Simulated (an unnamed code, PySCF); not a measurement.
# The cost of calculations on C4H6FN

C4H6FN (SMILES CCC(F)C#N) has 12 atoms, and is taken here as neutral and with spin multiplicity 1. A run at the CCSD(T)/def2-SVP level (114 basis functions) needed 18 s in the unnamed code, on 2 threads of an Arm Neoverse V2.

Neighbour distances: C–F 1.38 Å, C–N 1.14 Å, C–C 1.45 to 1.53 Å, C–H 1.09 to 1.10 Å. NMR calculations, run with PySCF 2.14.0 (with in-house routines). Settings: density fitting.
- PBE (pcSseg-0, 66 functions; also fields on a grid): mean C shielding 123.7 ppm, mean H shielding 30.78 ppm, HOMO–LUMO gap 6.93 eV
- PBE0 (pcSseg-1, 132 functions; also field gradients): mean C shielding 124.0 ppm, mean H shielding 29.61 ppm, HOMO–LUMO gap 9.57 eV

Another geometry was used too. Neighbour distances: C–F 1.38 Å, C–N 1.16 Å, C–C 1.47 to 1.52 Å, C–H 1.10 to 1.11 Å. Single points, run with the unnamed code. Each one ran with 2 threads of an Arm Neoverse V2.
- MP2 (def2-TZVPP, 270 functions; 6 frozen orbitals): 8.1 s; energy −310.06183 hartree, correlation energy −1.10151 hartree
- CCSD(T) (def2-SVP, 114 functions; 6 frozen orbitals): 18 s; energy −309.55901 hartree, correlation energy −0.96019 hartree

No cost ratio is given, since the runs differ in settings.

Neighbour distances: C–F 1.38 Å, C–N 1.14 Å, C–C 1.45 to 1.53 Å, C–H 1.09 to 1.10 Å. Single point, run with the unnamed code. Settings: def2-SVP (114 functions); no search from other starts. r²SCAN-D4 took 2.2 s on 2 threads of an Arm Neoverse V2. Result: energy −310.19857 hartree, HOMO–LUMO gap 7.54 eV.

The CCSD(T)/def2-SVP run was launched with `dft run input.yaml --threads 2 --pin off --max-ram 5220MiB --events-out events.jsonl --progress --plain --runs-dir runs`.

Times are wall-clock times, each measured once on a shared host, where other jobs can slow it. The unnamed code was a development build of December 2026, and later builds may differ in speed. Unless noted, its times include a search for a lower state from other starts. The results hold for the settings shown, and need not be converged.
